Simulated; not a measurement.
C3H5FN2Si at 3 levels of theory: results, times and hardware

C3H5FN2Si (SMILES Fc1cc([SiH3])[nH]n1) has 12 atoms, and is taken here as neutral and with spin multiplicity 1. A run at the CCSD(T)/def2-SVP level (127 basis functions) took 62 s, on 2 threads of an AMD EPYC (Zen 3).

Neighbour distances include: Si–C 1.88 Å, C–F 1.32 Å, N–N 1.34 Å, C–N 1.32 to 1.37 Å. Single points, computed with an electronic-structure code. Each run used 2 threads of an AMD EPYC (Zen 3).

Method   Basis                       Energy (hartree)  Correlation energy (hartree)  Wall time  Notes
MP2      def2-TZVPP (298 functions)  −615.12930        −1.24541                      28 s       11 frozen orbitals
CCSD(T)  def2-SVP (127 functions)    −614.47654        −1.07523                      62 s       11 frozen orbitals

No ratio is drawn from the two times, since the runs differ in settings.

Another geometry was used too. Neighbour distances include: Si–C 1.88 Å, C–F 1.33 Å, N–N 1.33 Å, C–N 1.32 to 1.35 Å. Single point, run with an electronic-structure code. Settings: def2-SVP (127 functions); no search from other starts. r²SCAN-D4 took 5.4 s on 2 threads of an AMD EPYC (Zen 3). Result: energy −615.60641 hartree, HOMO–LUMO gap 5.42 eV.

The CCSD(T)/def2-SVP run was launched with:
    dft run input.yaml --threads 2 --pin off --max-ram 5220MiB --events-out events.jsonl --progress --plain --runs-dir runs

Times are wall-clock times, each measured once on a shared host, where other jobs can slow it. The program was a development build of December 2026, and later builds may differ in speed. Unless noted, its times include a search for a lower state from other starts. Results belong to these settings; their convergence is not shown here.
